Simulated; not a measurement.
# Timings for C3H2O2: BLYP, CCSD(T) and more

C3H2O2 has 7 atoms, and is taken here as neutral and with spin multiplicity 1. A run at the CCSD(T)/def2-TZVPP level (183 basis functions) took 68 s, on 2 threads of an Arm Neoverse V1.

Neighbour distances: C–O 1.14 to 1.21 Å, C–C 1.32 to 1.46 Å, C–H 1.08 to 1.11 Å. Single points, run with an electronic-structure code. Each run used 2 threads of an Arm Neoverse V1.

| Method | Basis | Energy (hartree) | Correlation energy (hartree) | HOMO–LUMO gap (eV) | Dipole (D) | Wall time | Notes |
| --- | --- | --- | --- | --- | --- | --- | --- |
| BLYP-D4 | def2-TZVPP (183 functions) | −266.00327 | – | 3.30 | – | 1.8 s |  |
| revPBE-D4 | def2-TZVPP (183 functions) | −265.98819 | – | 3.31 | – | 1.8 s |  |
| B97M-V | def2-TZVPP (183 functions) | −266.00177 | – | 4.14 | – | 7.5 s |  |
| r²SCAN-D4 | def2-TZVPP (183 functions) | −265.90368 | – | 3.84 | 3.34 | 4.3 s | also forces |
| BHLYP-D4 | def2-TZVPP (183 functions) | −265.89530 | – | 8.46 | – | 2.4 s |  |
| HSE06-D4 | def2-TZVPP (183 functions) | −265.73099 | – | 5.27 | – | 2.7 s |  |
| PBE0-D4 | def2-TZVPP (183 functions) | −265.74382 | – | 6.07 | – | 2.4 s |  |
| PBE-QIDH | def2-TZVPP (183 functions) | −265.69177 | – | – | – | 4.6 s | 5 frozen orbitals |
| MP2 | def2-QZVPP (345 functions) | −265.55283 | −0.97439 | – | – | 19 s | 5 frozen orbitals |
| RPA@PBE | def2-TZVPP (183 functions) | −265.90703 | −1.40121 | – | – | 5.5 s | 5 frozen orbitals |
| CCSD(T) | def2-TZVPP (183 functions) | −265.52575 | −0.95872 | – | – | 68 s | 5 frozen orbitals |

With matching settings and hardware, PBE-QIDH/def2-TZVPP took about 2.6 times as long as BLYP-D4/def2-TZVPP, RPA@PBE/def2-TZVPP about 3.1 times and CCSD(T)/def2-TZVPP about 39 times. No ratio to BLYP-D4/def2-TZVPP is drawn for r²SCAN-D4/def2-TZVPP or MP2/def2-QZVPP, since the runs differ in settings.

The CCSD(T)/def2-TZVPP run was launched with `dft run in.yaml --threads 2 --pin off --events-out ev --progress --plain --max-ram 4352MiB`.

Times are wall-clock times, each measured once on a host shared with other jobs, which makes it rough. The times of the program are those of a development build of December 2026. Unless noted, its times include a search for a lower state from other starts. The results hold for the settings shown, and need not be converged.
